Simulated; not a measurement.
# How long does CCSD(T) take for C4H4BF?

C4H4BF (SMILES FB1C=CC=C1) has 10 atoms, and is taken here as neutral and with spin multiplicity 3, which need not be its ground state. A run at the CCSD(T)/def2-SVP level (104 basis functions) took 91 s, on 2 threads of an AMD EPYC (Zen 3). Every run below took under five minutes.

Neighbour distances: B–F 1.34 Å, C–C 1.39 to 1.45 Å, B–C 1.55 Å, C–H 1.09 Å. Single points, computed with an electronic-structure code. Settings: unrestricted. Hardware for each run: 2 threads of an AMD EPYC (Zen 3).

| Method | Basis | Energy (hartree) | Correlation energy (hartree) | Wall time | Notes |
| --- | --- | --- | --- | --- | --- |
| MP2 | def2-TZVPP (242 functions) | −278.95483 | −0.92697 | 32 s | 6 frozen orbitals |
| CCSD(T) | def2-SVP (104 functions) | −278.52363 | −0.81543 | 91 s | 6 frozen orbitals |

No cost ratio is given, since the runs differ in settings.

The CCSD(T)/def2-SVP run was launched with `dft run input.yaml --threads 2 --pin off --max-ram 5220MiB --events-out events.jsonl --progress --plain --runs-dir runs`.

Times are wall-clock times, each measured once on a shared host, where other jobs can slow it. The program was a development build of December 2026, and later builds may differ in speed. Unless noted, its times include a search for a lower state from other starts. Results belong to these settings; their convergence is not shown here.
